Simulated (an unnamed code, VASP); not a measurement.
# SrSn at 3 levels of theory: results, times and hardware

The system is a crystal of composition SrSn. A run at the PBE0 level (4 atoms, 2×2×3 k mesh) finished in VASP, with 1 MPI rank on an AMD EPYC 7R13 (Zen 3).

Starting cell: 4 atoms, space group Cmcm, edges of 6.544, 6.544 and 4.557 Å, angles of 90°, 90° and 134.2°, 34.96 Å³ per atom. Relaxations of cell and atoms, run with the unnamed code. Settings: a 10×10×10 k mesh; no spin polarisation. Each run used 1 thread of an Arm Neoverse V2.

| Method | Basis | Relaxed volume (Å³/atom) | Gap (eV) | Wall time |
| --- | --- | --- | --- | --- |
| PBE | PAW, 420 eV | 35.34 | none | 2.5 min |
| r²SCAN | PAW, 500 eV | 34.89 | none | 5.2 min |

No cost ratio is given, since the runs differ in settings.

Another cell: 4 atoms, space group Cmcm, edges of 5.107, 6.601 and 4.559 Å, angles of 90°, 90° and 67.2°, 35.43 Å³ per atom. Single point with forces and stress, run with VASP 6.6.1. Settings: plane waves to 400 eV with PAW (Sn_d, Sr_sv); a 2×2×3 k mesh; no spin polarisation; PBE0 with 1 MPI rank on an AMD EPYC 7R13 (Zen 3). Result: no gap, pressure −0.5 GPa, largest force 0.174 eV/Å.

Each step of the PBE0 run was launched with `mpirun -np 1 vasp_std > vasp.out`.

Times are wall-clock times, each measured once on a host shared with other jobs, which makes it rough. The unnamed code was a development build of December 2026, and later builds may differ in speed. The 2×2×3 mesh is coarse, and a denser one would cost more. Results belong to these settings; their convergence is not shown here.
